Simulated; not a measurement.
What HF and r²SCAN cost for CH8B2SSi

CH8B2SSi (SMILES B[S+]1[BH2-][SiH]1C) has 13 atoms, and is taken here as neutral and with spin multiplicity 1. A run at the r²SCAN-D4/def2-SVP level (118 basis functions) needed 4.2 s, on 2 threads of an Arm Neoverse N1. Every run below took under ten seconds.

Neighbour distances include: Si–S 2.44 Å, B–S 1.75 to 2.06 Å, Si–C 1.91 Å, B–Si 1.92 Å. Single points, computed with an electronic-structure code. Each run used 2 threads of an Arm Neoverse N1.

Method     Basis                     Energy (hartree)  Wall time  Notes
r²SCAN-D4  def2-SVP (118 functions)  −779.90018        4.2 s      no search from other starts
HF         STO-3G (41 functions)     −769.61190        0.34 s

No ratio is drawn from the two times, since the runs differ in settings.

The r²SCAN-D4/def2-SVP run was launched with:
    dft run input.yaml --threads 2 --pin off --max-ram 4350MiB --events-out events.jsonl --progress --plain --runs-dir runs

Each time is the wall time of a single run on a host shared with other jobs, which makes it rough. The times of the program are those of a development build of December 2026. Unless noted, its times include a search for a lower state from other starts. Results belong to these settings; their convergence is not shown here.
